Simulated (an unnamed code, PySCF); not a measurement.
# Timings for C6H4F2O: r²SCAN, CCSD(T) and more

C6H4F2O (SMILES Oc1cc(F)ccc1F) has 13 atoms, and is taken here as neutral and with spin multiplicity 1. A run at the CCSD(T)/def2-SVP level (146 basis functions) took 42 s in the unnamed code, on 4 threads of an Arm Neoverse V1.

Neighbour distances include: C–F 1.34 to 1.35 Å, C–O 1.35 Å, C–C 1.39 to 1.40 Å, O–H 0.97 Å. Single points, computed with the unnamed code. Each run used 4 threads of an Arm Neoverse V1.

| Method | Basis | Energy (hartree) | Correlation energy (hartree) | Wall time | Notes |
| --- | --- | --- | --- | --- | --- |
| MP2 | def2-TZVPP (335 functions) | −505.12475 | −1.65901 | 11 s | 9 frozen orbitals |
| CCSD(T) | def2-SVP (146 functions) | −504.26728 | −1.39710 | 42 s | 9 frozen orbitals |

No cost ratio is given, since the runs differ in settings.

Another geometry was used too. Neighbour distances include: C–F 1.35 to 1.36 Å, C–O 1.35 Å, C–C 1.38 to 1.40 Å, O–H 0.97 Å. TDDFT calculation with polarisability, run with PySCF 2.14.0 (with in-house routines). Settings: def2-SVPD (221 functions); density fitting; PBE0 (6 singlets and 2 triplets). Result: lowest singlet excitation 5.21 eV, HOMO–LUMO gap 6.29 eV.

Neighbour distances include: C–F 1.35 to 1.36 Å, C–O 1.35 Å, C–C 1.38 to 1.40 Å, O–H 0.97 Å. Single point, computed with the unnamed code. Settings: def2-SVP (146 functions); no search from other starts. r²SCAN-D4 took 2.1 s on 4 threads of an Arm Neoverse V1. Result: energy −505.31609 hartree.

The CCSD(T)/def2-SVP run was launched with `dft run input.yaml --threads 4 --pin off --max-ram 7830MiB --events-out events.jsonl --progress --plain --runs-dir runs`.

Each time is the wall time of a single run on a shared host, where other jobs can slow it. The times of the unnamed code are those of a development build of December 2026. Unless noted, its times include a search for a lower state from other starts. Results belong to these settings; their convergence is not shown here.
